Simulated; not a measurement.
# What PBEsol and HSE06 cost for In31CP32

The system is a supercell of composition In31CP32. A run at the HSE06 level (64 atoms, 1×1×1 shifted k mesh) needed 89 s, on one NVIDIA GB300 GPU and 8 threads of an Arm Neoverse V2. Every run below took under five minutes.

Cell: 64 atoms, edges of 11.756 Å, angles of 90°, 25.39 Å³ per atom. Single point with forces, populations and analysis of states, computed with an electronic-structure code. Settings: plane waves to 420 eV with PAW; a 1×1×1 shifted k mesh; spin-polarised; symmetry off. HSE06 took 89 s on one NVIDIA GB300 GPU and 8 threads of an Arm Neoverse V2. Result: largest force 0.107 eV/Å.

At one k point in this cell, the results of HSE06 may be off.

Starting cell: 64 atoms, edges of 11.756 Å, angles of 90°, 25.39 Å³ per atom. Its atoms' positions may differ from those above. Relaxation of the atoms, computed with an electronic-structure code. Further output: populations. Settings: plane waves to 420 eV with PAW; a 1×1×1 shifted k mesh; spin-polarised; symmetry off. PBEsol took 16 s on one NVIDIA GB300 GPU and 8 threads of an Arm Neoverse V2. Result: gap 0.13 eV, net moment 1.00 μB.

The HSE06 run was launched with `dft run in.yaml --threads 8 --pin off --max-ram 118750MiB --runs-dir r --events-out ev --progress --plain --backend cuda --devices 0,`.

Times are wall-clock times, each measured once on a shared host, where other jobs can slow it. Other jobs may have used the GPU too. The times of the program are those of a development build of December 2026. With spin, its times can include a search for a lower state. Gaps lie between the cell's highest filled and lowest empty level on the k mesh. The results hold for the settings shown, and need not be converged.
